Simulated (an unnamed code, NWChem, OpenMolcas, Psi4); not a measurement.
# CBrClF2 at 14 levels of theory: results, times and hardware

CBrClF2 (SMILES FC(F)(Cl)Br) has 5 atoms, and is taken here as neutral and with spin multiplicity 3, which need not be its ground state. A run at the CCSD(T)/cc-pVDZ level (87 basis functions) took 2.8 min in the unnamed code, on 1 thread of an Arm Neoverse V1.

Neighbour distances: C–Br 1.94 Å, C–Cl 1.75 Å, C–F 1.33 Å. Single points, computed with the unnamed code. Settings: cc-pVDZ (87 functions); unrestricted. Each one ran with 1 thread of an Arm Neoverse V1.

| Method | Energy (hartree) | Correlation energy (hartree) | Wall time | Notes |
| --- | --- | --- | --- | --- |
| BLYP | −3271.91739 | – | 23 s |  |
| PBE | −3271.12613 | – | 25 s |  |
| r²SCAN | −3271.78222 | – | 68 s |  |
| HF | −3268.43046 | – | 18 s |  |
| B3LYP | −3271.95691 | – | 31 s |  |
| HSE06 | −3271.23279 | – | 44 s |  |
| PBE0 | −3271.24457 | – | 35 s |  |
| PBE-QIDH | −3270.68450 | – | 44 s | 17 frozen orbitals |
| MP2 | −3269.17425 | −0.74379 | 20 s | 17 frozen orbitals |
| RPA@PBE | −3269.51384 | −1.16302 | 42 s | 17 frozen orbitals |
| CCSD(T) | −3269.22155 | −0.79109 | 2.8 min | 17 frozen orbitals |

No ratio to PBE is drawn for the higher levels, because of different settings or searches for a lower state. MP2 gives 94 % of the correlation energy of CCSD(T).

The geometry is the same as above. Single points, computed with Psi4 1.11. Settings: cc-pVDZ (87 functions); unrestricted.

| Method | Energy (hartree) | Correlation energy (hartree) | Dipole (D) | Notes |
| --- | --- | --- | --- | --- |
| PBE | −3271.12613 | – | 0.29 | also forces |
| r²SCAN | −3271.77341 | – | 1.12 | also forces |
| HF | −3268.43046 | – | 2.05 |  |
| B3LYP | −3271.95691 | – | 0.76 |  |
| B2PLYP | −3271.15658 | – | – | 17 frozen orbitals; density fitting for correlation |
| MP2 | −3269.17425 | −0.74379 | – | 17 frozen orbitals |
| MP3 | −3269.19346 | −0.76300 | – | 17 frozen orbitals |
| CCSD | −3269.20352 | −0.77306 | – | 17 frozen orbitals |

MP2 gives 96 % of the correlation energy of CCSD.

The geometry is the same as above. Single points, computed with OpenMolcas 26.06. Settings: cc-pVDZ (87 functions); unrestricted. Each run used 1 thread of an Arm Neoverse V2.

| Method | Energy (hartree) | Dipole (D) |
| --- | --- | --- |
| PBE | −3271.12613 | 0.29 |
| r²SCAN | −3271.78230 | 0.62 |
| HF | −3268.43046 | 2.05 |
| PBE0 | −3271.24457 | 0.99 |

The geometry is the same as above. Single points, run with NWChem 7.3.0. Settings: unrestricted.

| Method | Basis | Energy (hartree) | Correlation energy (hartree) | Dipole (D) | Notes |
| --- | --- | --- | --- | --- | --- |
| B3LYP | 6-31G* (99 functions) | −3271.64977 | – | 0.51 | Cartesian functions |
| B2PLYP | cc-pVDZ (87 functions) | −3271.15650 | – | – | 17 frozen orbitals |
| MP2 | cc-pVDZ (87 functions) | −3269.17425 | −0.74379 | – | 17 frozen orbitals |
| MP3 | cc-pVDZ (87 functions) | −3269.19346 | −0.76300 | – | 17 frozen orbitals |
| CCSD | cc-pVDZ (87 functions) | −3269.20352 | −0.77306 | – | 17 frozen orbitals |

No ratio to B3LYP/6-31G* is drawn for the higher levels, since the runs differ in hardware or settings. MP2/cc-pVDZ gives 96 % of the correlation energy of CCSD/cc-pVDZ.

The CCSD(T)/cc-pVDZ run was launched with `dft run in.yaml --threads 1 --pin off --max-ram 3480MiB --events-out events.jsonl --progress --plain --runs-dir runs`.

Times are wall-clock times, each measured once on a shared host, where other jobs can slow it. The unnamed code was a development build of December 2026, and later builds may differ in speed. Unless noted, its times include a search for a lower state from other starts. Results belong to these settings; their convergence is not shown here.
